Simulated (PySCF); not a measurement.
# The cost of calculations on C3H11InO

C3H11InO has 16 atoms, and is taken here as neutral and with spin multiplicity 1. A run at the CCSD(T)/def2-SVP level (137 basis functions) finished in 5.9 min in PySCF, on 2 threads of an Intel Xeon Platinum 8488C (Sapphire Rapids). Every run below took under ten minutes.

Neighbour distances include: In–O 2.21 Å, In–C 2.14 to 2.44 Å, In–H 2.06 Å, O–H 0.96 Å. The geometry comes from a search for a transition state. Single points, run with PySCF 2.14.0. Settings: density fitting; core potential. Hardware for each run: 2 threads of an Intel Xeon Platinum 8488C (Sapphire Rapids).

| Method | Basis | Energy (hartree) | Correlation energy (hartree) | HOMO–LUMO gap (eV) | Dipole (D) | Wall time | Notes |
| --- | --- | --- | --- | --- | --- | --- | --- |
| PBE-D4 | def2-TZVPP (328 functions) | −386.10079 | – | 4.81 | 1.46 | 64 s |  |
| SVWN5 | def2-TZVPP (328 functions) | −384.33662 | – | 4.79 | 1.48 | 50 s |  |
| r²SCAN-D4 | def2-TZVPP (328 functions) | −386.30831 | – | 5.46 | 1.52 | 1.9 min |  |
| B3LYP-D4 | def2-TZVPP (328 functions) | −386.44332 | – | 6.31 | 1.58 | 44 s |  |
| PBE0-D4 | def2-TZVPP (328 functions) | −386.12030 | – | 6.81 | 1.56 | 45 s |  |
| ωB97M-V | def2-TZVPP (328 functions) | −386.18116 | – | 10.15 | 1.56 | 4.5 min |  |
| PBE-QIDH | def2-TZVPP (328 functions) | −385.88414 | – | – | – | 51 s | 8 frozen orbitals |
| MP2 | def2-TZVPP (328 functions) | −385.22747 | −1.13004 | – | – | 15 s | 8 frozen orbitals |
| CCSD(T) | def2-SVP (137 functions) | −384.70604 | −0.84806 | – | – | 5.9 min | 8 frozen orbitals |

On like hardware and at like settings, ωB97M-V/def2-TZVPP took about 4.3 times as long as PBE-D4/def2-TZVPP, PBE-QIDH/def2-TZVPP about 0.80 times and MP2/def2-TZVPP about 0.24 times. A ratio under one can come from fewer iterations or a quieter host. No ratio to PBE-D4/def2-TZVPP is drawn for CCSD(T)/def2-SVP, since the runs differ in settings.

The CCSD(T)/def2-SVP run was launched with `python input.py`.

Times are wall-clock times, each measured once on a shared host, where other jobs can slow it. The results hold for the settings shown, and need not be converged.
